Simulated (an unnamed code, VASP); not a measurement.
The cost of calculations on BeYCl5

The system is a crystal of composition BeYCl5. A relaxation of cell and atoms at the r²SCAN+rVV10 level (7 atoms, 6×6×4 k mesh) took 93 s in the unnamed code, on 4 threads of an Arm Neoverse V1.

Starting cell: 7 atoms, space group P4/mmm, edges of 4.690, 4.690 and 6.459 Å, angles of 90°, 20.29 Å³ per atom. Relaxation of cell and atoms, run with the unnamed code. Settings: plane waves to 500 eV with PAW; a 6×6×4 k mesh; no spin polarisation. r²SCAN+rVV10 took 93 s on 4 threads of an Arm Neoverse V1. Result: relaxed volume 21.56 Å³/atom, no gap.

The cell is the same as at the start above. Single point with forces and stress, computed with VASP 6.6.1. Settings: plane waves to 520 eV with PAW (Be, Cl, Y_sv); a 4×4×4 k mesh; no spin polarisation; PBEsol. Result: no gap, pressure 0.0 GPa.

A busy host probably lengthened the run of PBEsol.

The r²SCAN+rVV10 run was launched with:
    dft run input.yaml --threads 4 --pin off --max-ram 4608MiB --backend cpu --events-out ev --progress --plain --runs-dir out

Each time is the wall time of a single run on a shared host, where other jobs can slow it. The unnamed code was a development build of December 2026, and later builds may differ in speed. The results hold for the settings shown, and need not be converged.
